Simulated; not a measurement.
# BeGa31Sb32: results and run times by method

The system is a supercell of composition BeGa31Sb32 with a charge of −1 per cell. A run at the HSE06 level (64 atoms, 1×1×1 shifted k mesh) took 84 s, on one NVIDIA GB300 GPU and 8 threads of an Arm Neoverse V2. Every run below took under five minutes.

Cell: 64 atoms, edges of 12.227 Å, angles of 90°, 28.56 Å³ per atom. Single point with forces, populations and analysis of states, computed with an electronic-structure code. Settings: plane waves to 420 eV with PAW; a 1×1×1 shifted k mesh; no spin polarisation; symmetry off. HSE06 took 84 s on one NVIDIA GB300 GPU and 8 threads of an Arm Neoverse V2. Result: largest force 0.069 eV/Å.

At one k point in this cell, the results of HSE06 may be off.

Starting cell: 64 atoms, edges of 12.227 Å, angles of 90°, 28.56 Å³ per atom. Its atoms' positions may differ from those above. Relaxation of the atoms, run with an electronic-structure code. Further output: populations. Settings: plane waves to 420 eV with PAW; a 1×1×1 shifted k mesh; no spin polarisation; symmetry off. PBEsol took 8.7 s on one NVIDIA GB300 GPU and 8 threads of an Arm Neoverse V2. Result: gap 0.70 eV.

The HSE06 run was launched with `dft run in.yaml --threads 8 --pin off --max-ram 118750MiB --runs-dir r --events-out ev --progress --plain --backend cuda --devices 0,`.

Each time is the wall time of a single run on a shared host, where other jobs can slow it. Other jobs may have used the GPU too. The times of the program are those of a development build of December 2026. Gaps lie between the cell's highest filled and lowest empty level on the k mesh. Results belong to these settings; their convergence is not shown here.
